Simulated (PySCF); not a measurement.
# The cost of calculations on C5H13NSi

C5H13NSi (SMILES [H]N=C[SiH2]C(C)(C)C) has 20 atoms, and is taken here as neutral and with spin multiplicity 1. An NMR calculation at the B3LYP/pcSseg-1 level (191 basis functions) took 27 s in PySCF, on 1 thread of an Arm Neoverse V1. Every run below took under a minute.

Neighbour distances include: Si–C 1.90 Å, C–N 1.27 Å, C–C 1.53 Å, Si–H 1.50 Å. NMR calculations, computed with PySCF 2.14.0 (with in-house routines). Settings: pcSseg-1 (191 functions); density fitting. Each run used 1 thread of an Arm Neoverse V1.
- B3LYP: 27 s; mean C shielding 118.8 ppm, mean H shielding 28.34 ppm, HOMO–LUMO gap 5.97 eV
- PBE0 (continuum solvent, chloroform): 29 s; mean C shielding 124.6 ppm, mean H shielding 28.18 ppm, HOMO–LUMO gap 6.42 eV

No ratio is drawn from the two times, since the runs differ in settings.

Times are wall-clock times, each measured once on a shared host, where other jobs can slow it. Results belong to these settings; their convergence is not shown here.
